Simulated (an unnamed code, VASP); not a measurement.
# BiAsTe3 at 2 levels of theory: results, times and hardware

The system is a crystal of composition BiAsTe3. A run at the r²SCAN+rVV10 level (10 atoms, 6×6×4 k mesh) needed 41 min in VASP, with 4 MPI ranks on an Intel Xeon Platinum 8259CL (Cascade Lake).

Cell: 10 atoms, space group C2/m, edges of 10.602, 10.602 and 7.349 Å, angles of 97.1°, 97.1° and 22.9°, 31.88 Å³ per atom. Single points with forces, stress and fields on a grid, run with VASP 6.6.1. Settings: plane waves to 520 eV with PAW (As, Bi_d, Te); a 6×6×4 k mesh; no spin polarisation.

| Method | Gap (eV) | Pressure (GPa) | Largest force (eV/Å) | Wall time | Hardware |
| --- | --- | --- | --- | --- | --- |
| PBE | 0.30 | 1.6 | 0.221 | 18 min | 1 MPI rank, Intel Xeon Platinum 8488C (Sapphire Rapids) |
| r²SCAN+rVV10 | 0.46 | 0.2 | 0.033 | 41 min | 4 MPI ranks, Intel Xeon Platinum 8259CL (Cascade Lake) |

No ratio is drawn from the two times, since the runs differ in hardware and settings. From PBE to r²SCAN+rVV10 the gap goes from 0.30 to 0.46 eV. The time of r²SCAN+rVV10 includes a first step with PBE, which took 5.6 min.

Starting cell: 10 atoms, space group C2/m, edges of 10.121, 10.121 and 7.333 Å, angles of 97.1°, 97.1° and 24°, 30.31 Å³ per atom. Relaxation of cell and atoms, run with the unnamed code. Settings: plane waves to 500 eV with PAW; a 6×6×4 k mesh; no spin polarisation; r²SCAN+rVV10. Result: relaxed volume 31.88 Å³/atom, gap 0.47 eV.

Each step of the r²SCAN+rVV10 (VASP) run was launched with `mpirun -np 4 vasp_std > vasp.out`.

Times are wall-clock times, each measured once on a shared host, where other jobs can slow it. Gaps are read on the k mesh, which can miss the band edges. The results hold for the settings shown, and need not be converged.
